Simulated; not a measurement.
# What r²SCAN and CCSD(T) cost for CH6AlB

CH6AlB (SMILES C[BH2-][AlH+]) has 9 atoms, and is taken here as neutral and with spin multiplicity 1. A run at the CCSD(T)/def2-TZVP level (135 basis functions) finished in 14 s, on 2 threads of an Intel Xeon at 2.5 GHz (Skylake/Cascade Lake).

Neighbour distances include: Al–B 2.04 Å, B–C 1.64 Å, Al–H 1.61 Å, C–H 1.09 Å. Single points, run with an electronic-structure code. Each run used 2 threads of an Intel Xeon at 2.5 GHz (Skylake/Cascade Lake).

| Method | Basis | Energy (hartree) | Wall time | Notes |
| --- | --- | --- | --- | --- |
| r²SCAN-D4 | def2-SVP (76 functions) | −308.72648 | 1.9 s | no search from other starts |
| HF | STO-3G (25 functions) | −304.23672 | 0.27 s |  |

No cost ratio is given, since the runs differ in settings.

Another geometry was used too. Neighbour distances include: Al–B 2.00 Å, B–C 1.57 Å, Al–H 1.60 Å, C–H 1.09 to 1.10 Å. Single point, computed with an electronic-structure code. Settings: def2-TZVP (135 functions). CCSD(T) (7 frozen orbitals) took 14 s on 2 threads of an Intel Xeon at 2.5 GHz (Skylake/Cascade Lake). Result: energy −308.35640 hartree, correlation energy −0.43083 hartree.

The CCSD(T)/def2-TZVP run was launched with `dft run input.yaml --threads 2 --pin off --max-ram 4350MiB --events-out events.jsonl --progress --plain --runs-dir runs`.

Times are wall-clock times, each measured once on a host shared with other jobs, which makes it rough. The program was a development build of December 2026, and later builds may differ in speed. Unless noted, its times include a search for a lower state from other starts. The results hold for the settings shown, and need not be converged.
